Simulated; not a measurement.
The cost of calculations on Mg2H2F2

Mg2H2F2 has 6 atoms, and is taken here as neutral and with spin multiplicity 3, which need not be its ground state. A run at the PBE0-D4/def2-TZVP level (138 basis functions) took 8.5 s, on 4 threads of an Intel Xeon Platinum 8259CL (Cascade Lake). Every run below took under a minute.

Neighbour distances: Mg–Mg 2.89 Å, Mg–F 1.91 Å, Mg–H 1.69 Å. Single points, run with an electronic-structure code. Settings: def2-TZVP (138 functions); unrestricted; no search from other starts. Each one ran with 4 threads of an Intel Xeon Platinum 8259CL (Cascade Lake).

Method     Energy (hartree)  Wall time  Notes
PBE-D4     −600.68930        2.3 s      started from an earlier run
r²SCAN-D4  −600.99305        10 s       started from an earlier run
PBE0-D4    −600.70899        8.5 s

No ratio to PBE-D4 is drawn for r²SCAN-D4 or PBE0-D4, because of different settings or a start from an earlier run.

The PBE0-D4 run was launched with:
    dft run in.yaml --threads 4 --pin off --events-out ev --progress --plain --max-ram 3916MiB

Each time is the wall time of a single run on a host shared with other jobs, which makes it rough. The times of the program are those of a development build of December 2026. Results belong to these settings; their convergence is not shown here.
